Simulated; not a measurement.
# The cost of calculations on C5H10BF

C5H10BF (SMILES CCC=C(C)BF) has 17 atoms, and is taken here as neutral and with spin multiplicity 1. A run at the CCSD(T)/def2-SVP level (148 basis functions) finished in 39 s, on 4 threads of an Arm Neoverse V1.

Neighbour distances include: B–F 1.33 Å, C–C 1.36 to 1.54 Å, B–C 1.55 Å, C–H 1.10 to 1.11 Å. Single points, computed with an electronic-structure code. Each run used 4 threads of an Arm Neoverse V1.

| Method | Basis | Energy (hartree) | Correlation energy (hartree) | Wall time | Notes |
| --- | --- | --- | --- | --- | --- |
| MP2 | def2-TZVPP (357 functions) | −320.64903 | −1.19279 | 11 s | 7 frozen orbitals |
| CCSD(T) | def2-SVP (148 functions) | −320.15891 | −1.06597 | 39 s | 7 frozen orbitals |

No ratio is drawn from the two times, since the runs differ in settings.

Another geometry was used too. Neighbour distances include: B–F 1.32 Å, C–C 1.34 to 1.53 Å, B–C 1.55 Å, C–H 1.09 Å. Single point, run with an electronic-structure code. Settings: def2-SVP (148 functions); no search from other starts. r²SCAN-D4 took 2.0 s on 4 threads of an Arm Neoverse V1. Result: energy −320.85859 hartree.

The CCSD(T)/def2-SVP run was launched with `dft run input.yaml --threads 4 --pin off --max-ram 7830MiB --events-out events.jsonl --progress --plain --runs-dir runs`.

Times are wall-clock times, each measured once on a shared host, where other jobs can slow it. The times of the program are those of a development build of December 2026. Unless noted, its times include a search for a lower state from other starts. Results belong to these settings; their convergence is not shown here.
